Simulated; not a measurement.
# The cost of calculations on Ge2H4

Ge2H4 has 6 atoms, and is taken here as neutral and with spin multiplicity 3, which need not be its ground state. A run at the CCSDTQ/STO-3G level (40 basis functions) finished in 2.0 min, on 1 thread of an Arm Neoverse V2. Every run below took under five minutes.

Neighbour distances: Ge–Ge 2.46 Å, Ge–H 1.55 Å. Single points, run with an electronic-structure code. Each run used 1 thread of an Arm Neoverse V2.

| Method | Basis | Energy (hartree) | Correlation energy (hartree) | Dipole (D) | Wall time | Notes |
| --- | --- | --- | --- | --- | --- | --- |
| BLYP | cc-pVDZ (74 functions) | −4156.36228 | – | – | 2.4 s | unrestricted |
| PBE | cc-pVDZ (74 functions) | −4155.62274 | – | – | 2.4 s | unrestricted |
| r²SCAN | cc-pVDZ (74 functions) | −4156.24282 | – | 0.09 | 7.5 s | unrestricted; also forces |
| HF | cc-pVDZ (74 functions) | −4152.93924 | – | – | 2.3 s | unrestricted |
| B3LYP | cc-pVDZ (74 functions) | −4156.36064 | – | – | 3.6 s | unrestricted |
| CAM-B3LYP | cc-pVDZ (74 functions) | −4156.49786 | – | – | 4.4 s | unrestricted |
| ωB97M-V | cc-pVDZ (74 functions) | −4156.01447 | – | 0.20 | 19 s | unrestricted; also forces |
| B2PLYP | cc-pVDZ (74 functions) | −4155.41581 | – | – | 4.1 s | 28 frozen orbitals; unrestricted |
| MP2 | cc-pVDZ (74 functions) | −4153.10074 | −0.16149 | – | 11 s | 28 frozen orbitals; unrestricted; no search from other starts; also forces |
| RPA@PBE | cc-pVDZ (74 functions) | −4153.25005 | −0.35242 | – | 3.3 s | 28 frozen orbitals; unrestricted |
| MRCISD+Q(10,10) | cc-pVDZ (74 functions) | −4153.14696 | – | – | 18 s | frozen core; restricted open-shell |
| CCSD(T) | cc-pVDZ (74 functions) | −4153.14690 | −0.20765 | – | 9.0 s | 28 frozen orbitals; unrestricted; also forces |
| CCSDT(Q) | cc-pVDZ (74 functions) | −4153.14825 | −0.20900 | – | 53 s | 28 frozen orbitals; unrestricted |
| CCSDTQ | STO-3G (40 functions) | −4105.85078 | −0.08168 | – | 2.0 min | 28 frozen orbitals; unrestricted; also forces |

No ratio to PBE/cc-pVDZ is drawn for the higher levels, because of different settings or searches for a lower state. CCSDT(Q)/cc-pVDZ lies 1.35 millihartree below CCSD(T)/cc-pVDZ.

The CCSDTQ/STO-3G run was launched with `dft run in.yaml --threads 1 --pin off --events-out ev --progress --plain --max-ram 2393MiB`.

Times are wall-clock times, each measured once on a shared host, where other jobs can slow it. The times of the program are those of a development build of December 2026. Unless noted, its times include a search for a lower state from other starts. Results belong to these settings; their convergence is not shown here.
